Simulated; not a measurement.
# Ta7RuO20 at 3 levels of theory: results, times and hardware

The system is a supercell of composition Ta7RuO20. A run at the HSE06 level (28 atoms, 1×1×1 shifted k mesh) took 33 s, on one NVIDIA H100 GPU and 2 threads of an AMD EPYC 7R13 (Zen 3), building on an earlier run. Every run below took under a minute.

Cell: 28 atoms, edges of 12.505, 6.727 and 13.272 Å, angles of 68.6°, 30.1° and 81.3°, 17.42 Å³ per atom. Single points with forces, computed with an electronic-structure code. Settings: a 1×1×1 shifted k mesh; spin-polarised; total moment held. Hardware for each run: one NVIDIA H100 GPU and 2 threads of an AMD EPYC 7R13 (Zen 3).

| Method | Basis | Gap (eV) | Largest force (eV/Å) | Net moment (μB) | Wall time | Notes |
| --- | --- | --- | --- | --- | --- | --- |
| PBEsol | PAW (an earlier set), 550 eV | 0.41 | 0.015 | 3.00 | 4.1 s |  |
| r²SCAN | PAW (an earlier set), 500 eV | 1.08 | 0.248 | 3.00 | 5.2 s |  |
| HSE06 | PAW (an earlier set), 420 eV | 2.39 | 0.732 | 3.00 | 33 s | started from an earlier run; also populations, field gradients and analysis of states |

No ratio to PBEsol is drawn for r²SCAN or HSE06, since the runs differ in settings.

Times are wall-clock times, each measured once on a host shared with other jobs, which makes it rough. Other jobs may have used the GPU too. The times of the program are those of a development build of December 2026. With spin, its times can include a search for a lower state. Gaps lie between the cell's highest filled and lowest empty level on the k mesh. The 1×1×1 mesh is coarse, and a denser one would cost more. Results belong to these settings; their convergence is not shown here.
